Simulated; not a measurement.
# Si2H3Cl3: results and run times by method

Si2H3Cl3 has 8 atoms, and is taken here with a charge of −1 and with spin multiplicity 2. A run at the RPA@HF/cc-pVTZ level (212 basis functions) took 18 s, on 4 threads of an Intel Xeon Platinum 8581C (Emerald Rapids). Every run below took under a minute.

Neighbour distances: Si–Cl 2.05 to 2.06 Å, Si–Si 2.34 Å, Si–H 1.48 Å. Single points, computed with an electronic-structure code. Hardware for each run: 4 threads of an Intel Xeon Platinum 8581C (Emerald Rapids).
- PBEsol (def2-mTZVPP, 150 functions; unrestricted): 2.2 s; energy −1957.56439 hartree
- RPA@HF (cc-pVTZ, 212 functions; 25 frozen orbitals; restricted open-shell; density fitting; scalar-relativistic): 18 s; energy −1964.09944 hartree, correlation energy −0.99374 hartree

No ratio is drawn from the two times, since the runs differ in settings.

The RPA@HF/cc-pVTZ run was launched with `dft run in.yaml --threads 4 --pin off --events-out ev --progress --plain --max-ram 10444MiB`.

Times are wall-clock times, each measured once on a shared host, where other jobs can slow it. The times of the program are those of a development build of December 2026. Unless noted, its times include a search for a lower state from other starts. Results belong to these settings; their convergence is not shown here.
